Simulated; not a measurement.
# CHGaSi2 at 2 levels of theory: results, times and hardware

CHGaSi2 (SMILES [Ga][C]1=[Si]=[SiH]1) has 5 atoms, and is taken here as neutral and with spin multiplicity 3, which need not be its ground state. A run at the r²SCAN-D4/def2-SVP level (87 basis functions) needed 1.7 s, on 2 threads of an Intel Xeon 6975P-C (Granite Rapids). Every run below took under ten seconds.

Neighbour distances: Ga–C 2.07 Å, Si–Si 2.48 Å, Si–C 1.82 to 1.90 Å, Si–H 1.51 Å. Single points, computed with an electronic-structure code. Settings: unrestricted. Each run used 2 threads of an Intel Xeon 6975P-C (Granite Rapids).
- r²SCAN-D4 (def2-SVP, 87 functions; no search from other starts): 1.7 s; energy −2541.87002 hartree
- HF (STO-3G, 42 functions): 4.8 s; energy −2509.98354 hartree

No cost ratio is given, since the runs differ in settings. ⟨S²⟩ of the unrestricted determinant reaches 2.85, against 2.00 for a pure spin state.

The r²SCAN-D4/def2-SVP run was launched with `dft run input.yaml --threads 2 --pin off --max-ram 4350MiB --events-out events.jsonl --progress --plain --runs-dir runs`.

Each time is the wall time of a single run on a shared host, where other jobs can slow it. The program was a development build of December 2026, and later builds may differ in speed. Unless noted, its times include a search for a lower state from other starts. Results belong to these settings; their convergence is not shown here.
